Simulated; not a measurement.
# The cost of calculations on C6H6OS

C6H6OS (SMILES C=C1C=C(C)OC1=S) has 14 atoms, and is taken here as neutral and with spin multiplicity 1. A run at the CCSD(T)/def2-SVP level (146 basis functions) took 38 s, on 4 threads of an Arm Neoverse V1. Every run below took under a minute.

Neighbour distances: C–S 1.64 Å, C–O 1.38 to 1.39 Å, C–C 1.36 to 1.49 Å, C–H 1.10 to 1.11 Å. Single points, run with an electronic-structure code. Each run used 4 threads of an Arm Neoverse V1.

| Method | Basis | Energy (hartree) | Correlation energy (hartree) | Wall time | Notes |
| --- | --- | --- | --- | --- | --- |
| MP2 | def2-TZVPP (343 functions) | −704.52841 | −1.35525 | 13 s | 12 frozen orbitals |
| CCSD(T) | def2-SVP (146 functions) | −703.89200 | −1.20083 | 38 s | 12 frozen orbitals |

No cost ratio is given, since the runs differ in settings.

Another geometry was used too. Neighbour distances: C–S 1.63 Å, C–O 1.35 to 1.38 Å, C–C 1.34 to 1.48 Å, C–H 1.07 to 1.09 Å. Single point, computed with an electronic-structure code. Settings: def2-SVP (146 functions); no search from other starts. r²SCAN-D4 took 2.6 s on 4 threads of an Arm Neoverse V1. Result: energy −705.08102 hartree.

The CCSD(T)/def2-SVP run was launched with `dft run input.yaml --threads 4 --pin off --max-ram 7830MiB --events-out events.jsonl --progress --plain --runs-dir runs`.

Times are wall-clock times, each measured once on a host shared with other jobs, which makes it rough. The times of the program are those of a development build of December 2026. Unless noted, its times include a search for a lower state from other starts. The results hold for the settings shown, and need not be converged.
